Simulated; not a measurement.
# C4HO at 3 levels of theory: results, times and hardware

C4HO (SMILES O=C=C1[C+]=C1) has 6 atoms, and is taken here with a charge of +1 and with spin multiplicity 1. A run at the CCSD(T)/def2-TZVP level (161 basis functions) finished in 16 s, on 2 threads of an Arm Neoverse V1. Every run below took under a minute.

Neighbour distances: C–O 1.14 Å, C–C 1.36 to 1.47 Å, C–H 1.10 Å. Single points, run with an electronic-structure code. Hardware for each run: 2 threads of an Arm Neoverse V1.
- PBE0 (def2-TZVPD, 197 functions; also forces): 4.8 s; energy −227.55341 hartree, HOMO–LUMO gap 3.22 eV
- CCSD(T) (def2-TZVP, 161 functions; 5 frozen orbitals): 16 s; energy −227.35433 hartree, correlation energy −0.83187 hartree

No cost ratio is given, since the runs differ in settings.

Another geometry was used too. Neighbour distances: C–O 1.12 Å, C–C 1.35 to 1.45 Å, C–H 1.07 Å. Single point, computed with an electronic-structure code. Settings: def2-SVP (75 functions); no search from other starts. r²SCAN-D4 took 1.1 s on 2 threads of an Arm Neoverse V1. Result: energy −227.43339 hartree.

The CCSD(T)/def2-TZVP run was launched with `dft run input.yaml --threads 2 --pin off --max-ram 4350MiB --events-out events.jsonl --progress --plain --runs-dir runs`.

Times are wall-clock times, each measured once on a host shared with other jobs, which makes it rough. The program was a development build of December 2026, and later builds may differ in speed. Unless noted, its times include a search for a lower state from other starts. Results belong to these settings; their convergence is not shown here.
